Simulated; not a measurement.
# What B97M-V and PBE0 cost for GaSiH4O2F

GaSiH4O2F (SMILES [OH][Ga]([F])[O][SiH3]) has 9 atoms, and is taken here as neutral and with spin multiplicity 3, which need not be its ground state. A run at the PBE0-D4/pcseg-2 level (223 basis functions) took 41 s, on 4 threads of an Intel Xeon Platinum 8488C (Sapphire Rapids). Every run below took under a minute.

Neighbour distances include: Ga–F 1.75 Å, Ga–O 1.75 to 1.76 Å, Si–O 1.64 Å, Si–H 1.48 to 1.49 Å. Single point with forces, computed with an electronic-structure code. Settings: pcseg-2 (223 functions); unrestricted. PBE0-D4 took 41 s on 4 threads of an Intel Xeon Platinum 8488C (Sapphire Rapids). Result: energy −2466.49925 hartree, dipole 1.85 D.

Another geometry was used too. Neighbour distances include: Ga–F 1.61 Å, Ga–O 1.61 to 1.62 Å, Si–O 1.51 Å, Si–H 1.37 Å. The geometry need not be a minimum. Single point with forces, computed with an electronic-structure code. Settings: def2-TZVPP (239 functions); unrestricted. B97M-V took 53 s on 4 threads of an Intel Xeon Platinum 8488C (Sapphire Rapids). Result: energy −2466.45725 hartree, dipole 0.79 D.

The PBE0-D4/pcseg-2 run was launched with `dft run in.yaml --threads 4 --pin off --events-out ev --progress --plain --max-ram 10444MiB`.

Times are wall-clock times, each measured once on a host shared with other jobs, which makes it rough. The program was a development build of December 2026, and later builds may differ in speed. Unless noted, its times include a search for a lower state from other starts. The results hold for the settings shown, and need not be converged.
